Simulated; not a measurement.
# What PBE and PBE0 cost for Sr4Te5

Sr4Te5 has 9 atoms, and is taken here with a charge of −1 and with spin multiplicity 2. A run at the PBE0-D4/def2-SVP level (222 basis functions) took 75 s, on 4 threads of an Arm Neoverse V1, building on an earlier run. Every run below took under five minutes.

Neighbour distances: Sr–Te 3.14 to 3.35 Å, Sr–Sr 4.02 to 4.24 Å. Single points, run with an electronic-structure code. Settings: def2-SVP (222 functions); unrestricted; no search from other starts; core potential; started from an earlier run. Each run used 4 threads of an Arm Neoverse V1.
- PBE-D4 (also forces): 82 s; energy −1463.54690 hartree
- r²SCAN-D4: 3.5 min; energy −1464.18008 hartree
- PBE0-D4: 75 s; energy −1463.63941 hartree

No ratio to PBE-D4 is drawn for r²SCAN-D4 or PBE0-D4, since the runs differ in settings.

The PBE0-D4 run was launched with `dft run in.yaml --threads 4 --pin off --events-out ev --progress --plain --max-ram 6963MiB`.

Each time is the wall time of a single run on a shared host, where other jobs can slow it. The times of the program are those of a development build of December 2026. The results hold for the settings shown, and need not be converged.
